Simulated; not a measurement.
# Timings for GeH2F4: PBE, CCSD(T) and more

GeH2F4 has 7 atoms, and is taken here as neutral and with spin multiplicity 1. A run at the CCSD(T)/def2-TZVPP level (200 basis functions) needed 2.0 min, on 4 threads of an Arm Neoverse V2. Every run below took under five minutes.

Neighbour distances: Ge–F 1.70 to 1.73 Å, Ge–H 1.51 Å, F–H 0.93 Å. No bond of normal length joins GeHF3 and HF, which come within 1.94 Å. The geometry need not be a minimum. Single points, computed with an electronic-structure code. Hardware for each run: 4 threads of an Arm Neoverse V2.

| Method | Basis | Energy (hartree) | Correlation energy (hartree) | HOMO–LUMO gap (eV) | Wall time | Notes |
| --- | --- | --- | --- | --- | --- | --- |
| LDA | def2-TZVPP (200 functions) | −2472.17752 | – | – | 0.70 s |  |
| PBE-D4 | def2-TZVPP (200 functions) | −2477.19313 | – | – | 1.4 s |  |
| B97M-V | def2-TZVPP (200 functions) | −2477.35130 | – | – | 4.3 s |  |
| r²SCAN-D4 | def2-TZVPP (200 functions) | −2477.71593 | – | – | 2.3 s |  |
| HF | STO-3G (40 functions) | −2445.05898 | – | – | 0.15 s |  |
| B3LYP-D4 | def2-TZVPP (200 functions) | −2477.93817 | – | – | 1.9 s |  |
| PBE0-D4 | def2-TZVPP (200 functions) | −2477.24326 | – | 10.86 | 1.9 s |  |
| ωB97M-V | def2-TZVPP (200 functions) | −2477.67221 | – | – | 5.5 s |  |
| PBE-QIDH | def2-TZVPP (200 functions) | −2476.87610 | – | – | 3.3 s | 13 frozen orbitals |
| MP2 | def2-QZVPP (377 functions) | −2476.29229 | −1.63359 | – | 12 s | 13 frozen orbitals |
| RPA@PBE | def2-TZVPP (200 functions) | −2476.40320 | −1.89177 | – | 3.0 s | 13 frozen orbitals |
| CCSD(T) | def2-TZVPP (200 functions) | −2475.90466 | −1.30796 | – | 2.0 min | 13 frozen orbitals |

On like hardware and at like settings, PBE-QIDH/def2-TZVPP took about 2.4 times as long as PBE-D4/def2-TZVPP, RPA@PBE/def2-TZVPP about 2.2 times and CCSD(T)/def2-TZVPP about 91 times. No ratio to PBE-D4/def2-TZVPP is drawn for MP2/def2-QZVPP, since the runs differ in settings.

The CCSD(T)/def2-TZVPP run was launched with `dft run in.yaml --threads 4 --pin off --events-out ev --progress --plain --max-ram 9574MiB`.

Each time is the wall time of a single run on a host shared with other jobs, which makes it rough. The program was a development build of December 2026, and later builds may differ in speed. Unless noted, its times include a search for a lower state from other starts. The results hold for the settings shown, and need not be converged.
